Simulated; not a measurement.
Timings for NO2: r²SCAN, CCSD(T) and more

NO2 has 3 atoms, and is taken here with a charge of +1 and with spin multiplicity 1. A run at the CCSD(T)/def2-TZVPP level (93 basis functions) took 5.4 s, on 1 thread of an Arm Neoverse N1.

Neighbour distances: O–O 1.14 Å, N–O 1.08 Å. Single points, run with an electronic-structure code. Each run used 1 thread of an Arm Neoverse N1.

Method     Basis                    Energy (hartree)  HOMO–LUMO gap (eV)  Wall time  Notes
r²SCAN-D4  def2-SVP (42 functions)  −204.28354        6.04                1.2 s      no search from other starts
HF         STO-3G (15 functions)    −200.75592        –                   0.08 s

No ratio is drawn from the two times, since the runs differ in settings.

Another geometry was used too. Neighbour distances: O–O 1.22 Å, N–O 1.15 Å. Single point, run with an electronic-structure code. Settings: def2-TZVPP (93 functions). CCSD(T) (3 frozen orbitals) took 5.4 s on 1 thread of an Arm Neoverse N1. Result: energy −204.29402 hartree, correlation energy −0.73919 hartree.

The CCSD(T)/def2-TZVPP run was launched with:
    dft run input.yaml --threads 1 --pin off --max-ram 2610MiB --events-out events.jsonl --progress --plain --runs-dir runs

Each time is the wall time of a single run on a host shared with other jobs, which makes it rough. The program was a development build of December 2026, and later builds may differ in speed. Unless noted, its times include a search for a lower state from other starts. Results belong to these settings; their convergence is not shown here.
